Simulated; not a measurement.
# Ca2Nb2O6F: results and run times by method

The system is a periodic cell of composition Ca2Nb2O6F. A run at the r²SCAN level (22 atoms, 6×6×6 k mesh) finished in 57 s, on 2 threads of an Arm Neoverse V2.

Cell: 22 atoms, space group Fd-3m, edges of 7.374 Å, angles of 60°, 12.89 Å³ per atom. Single points with forces, stress, populations and field gradients, computed with an electronic-structure code. Settings: a 6×6×6 k mesh. Each run used 2 threads of an Arm Neoverse V2.

| Method | Basis | Gap (eV) | Pressure (GPa) | Largest force (eV/Å) | Wall time | Notes |
| --- | --- | --- | --- | --- | --- | --- |
| PBE+SOC | fully relativistic PAW, 420 eV | none | 1.2 | 0.000 | 5.7 min | noncollinear spin |
| r²SCAN | PAW, 500 eV | none | −2.4 | 0.045 | 57 s | no spin polarisation |

No ratio is drawn from the two times, since the runs differ in settings.

The r²SCAN run was launched with `dft run input.yaml --threads 2 --pin off --max-ram 5120MiB --backend cpu --events-out ev --progress --plain --runs-dir out`.

Times are wall-clock times, each measured once on a host shared with other jobs, which makes it rough. The times of the program are those of a development build of December 2026. With spin, its times can include a search for a lower state. Results belong to these settings; their convergence is not shown here.
